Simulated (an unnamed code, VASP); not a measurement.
How long does HSE06 take for F2?

The system is a periodic cell of composition F2. A run at the HSE06 level (2 atoms, 1×1×1 k mesh) finished in 4.3 min in VASP, with 1 MPI rank on an Intel Xeon Platinum 8488C (Sapphire Rapids).

Cell: 2 atoms, edges of 10.000, 10.500 and 11.000 Å, angles of 90°. Single points with forces and stress, run with VASP 6.6.1. Settings: plane waves to 520 eV with PAW (F); a 1×1×1 k mesh; no spin polarisation.

Method  Gap (eV)  Largest force (eV/Å)  Wall time  Hardware                                                 Notes
PBEsol  3.51      0.000                 73 s       1 MPI rank, Intel Xeon 6975P-C (Granite Rapids)
r²SCAN  4.50      0.041                 7.5 min    1 MPI rank, Intel Xeon 6975P-C (Granite Rapids)
HSE06   6.98      0.764                 4.3 min    1 MPI rank, Intel Xeon Platinum 8488C (Sapphire Rapids)  PRECFOCK = Fast
PBE0    7.77      0.760                 2.5 min    1 MPI rank, Intel Xeon 6975P-C (Granite Rapids)          PRECFOCK = Fast

At the same numerical settings on the same kind of machine, r²SCAN took about 6.2 times as long as PBEsol. No ratio to PBEsol is drawn for HSE06 or PBE0, since the runs differ in hardware or settings. From PBEsol to HSE06 the gap goes from 3.51 to 6.98 eV. The times of HSE06 and PBE0 include a first step with PBE, which took 57 s and 53 s.

Another structure of this composition, at the start: 2 atoms, edges of 12.000, 12.300 and 12.600 Å, angles of 90°. Relaxations of the atoms, computed with the unnamed code. Settings: a 1×1×1 k mesh; no spin polarisation.

Method  Basis                         Gap (eV)
PBEsol  PAW (an earlier set), 420 eV  3.73
r²SCAN  PAW (an earlier set), 500 eV  4.77

Another structure of this composition, at the start: 2 atoms, edges of 12.000, 12.200 and 12.400 Å, angles of 90°. Relaxations of the atoms, run with VASP 6.6.1. Settings: plane waves to 520 eV with PAW (F); a 1×1×1 k mesh; no spin polarisation.

Method  Gap (eV)  Wall time  Hardware
PBE     3.41      4.8 min    1 MPI rank, Intel Xeon
HSE06   7.23      27 min     1 MPI rank, AMD EPYC 7R13 (Zen 3)

No cost ratio is given, since the runs differ in hardware and settings. The gap is 3.82 eV wider with HSE06 than with PBE. The time of HSE06 includes a first step with PBE, which took 1.7 min.

Each step of the HSE06 (single point) run was launched with:
    mpirun -np 1 vasp_std > vasp.out

Times are wall-clock times, each measured once on a host shared with other jobs, which makes it rough. Gaps lie between the cell's highest filled and lowest empty level on the k mesh. Results belong to these settings; their convergence is not shown here.
